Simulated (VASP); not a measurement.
# Si31C32 at 2 levels of theory: results, times and hardware

The system is a supercell of composition Si31C32 with a charge of +2 per cell. A run at the HSE06 level (63 atoms, 1×1×1 k mesh) needed 3.0 min in VASP, on one NVIDIA H100 GPU and 1 MPI rank on an AMD EPYC 7R13 (Zen 3). Every run below took under five minutes.

Cell: 63 atoms, edges of 8.714 Å, angles of 90°, 10.50 Å³ per atom. Single points with forces and stress, run with VASP 6.6.1. Settings: plane waves to 520 eV with PAW (C, Si); a 1×1×1 k mesh; no spin polarisation.
- PBEsol: 3.3 min with 1 MPI rank on an Intel Xeon Platinum 8488C (Sapphire Rapids); largest force 0.014 eV/Å
- HSE06 (PRECFOCK = Fast): 3.0 min on one NVIDIA H100 GPU and 1 MPI rank on an AMD EPYC 7R13 (Zen 3); largest force 0.302 eV/Å

No ratio is drawn from the two times, since the runs differ in hardware. The time of HSE06 includes a first step with PBE, which took 35 s. A busy host probably lengthened the run of PBEsol.

Each step of the HSE06 run was launched with `mpirun -np 1 vasp_gam > vasp.out`.

Times are wall-clock times, each measured once on a shared host, where other jobs can slow it. Other jobs may have used the GPU too. The 1×1×1 mesh is coarse, and a denser one would cost more. Results belong to these settings; their convergence is not shown here.
